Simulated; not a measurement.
# InSiNH5Cl: results and run times by method

InSiNH5Cl has 9 atoms, and is taken here as neutral and with spin multiplicity 1. A run at the CCSD(T)/def2-SVP level (101 basis functions) took 8.1 s, on 2 threads of an Intel Xeon Platinum 8259CL (Cascade Lake). Every run below took under a minute.

Neighbour distances: In–Cl 2.50 Å, Si–N 1.76 Å, Si–H 1.49 to 1.50 Å, N–H 1.02 to 1.03 Å. No bond of normal length joins InCl and SiNH5, which come within 2.37 Å. Single points, run with an electronic-structure code. Settings: core potential. Each run used 2 threads of an Intel Xeon Platinum 8259CL (Cascade Lake).

| Method | Basis | Energy (hartree) | Correlation energy (hartree) | HOMO–LUMO gap (eV) | Dipole (D) | Wall time | Notes |
| --- | --- | --- | --- | --- | --- | --- | --- |
| PBE0 | def2-TZVPD (227 functions) | −997.40133 | – | 5.19 | 3.96 | 9.9 s | also forces |
| MP2 | def2-TZVPP (235 functions) | −995.98470 | −0.81841 | – | – | 7.2 s | 15 frozen orbitals |
| CCSD(T) | def2-SVP (101 functions) | −995.38408 | −0.55217 | – | – | 8.1 s | 15 frozen orbitals |

No ratio to PBE0/def2-TZVPD is drawn for MP2/def2-TZVPP or CCSD(T)/def2-SVP, since the runs differ in settings.

Another geometry was used too. Neighbour distances: In–Cl 2.46 Å, Si–N 1.75 Å, Si–H 1.46 to 1.47 Å, N–H 1.01 to 1.02 Å. No bond of normal length joins InCl and SiNH5, which come within 2.59 Å. Single point, computed with an electronic-structure code. Settings: def2-SVP (101 functions); no search from other starts; core potential. r²SCAN-D4 took 1.9 s on 2 threads of an Intel Xeon Platinum 8259CL (Cascade Lake). Result: energy −997.38913 hartree, HOMO–LUMO gap 3.95 eV.

The CCSD(T)/def2-SVP run was launched with `dft run input.yaml --threads 2 --pin off --max-ram 4350MiB --events-out events.jsonl --progress --plain --runs-dir runs`.

Times are wall-clock times, each measured once on a shared host, where other jobs can slow it. The times of the program are those of a development build of December 2026. Unless noted, its times include a search for a lower state from other starts. The results hold for the settings shown, and need not be converged.
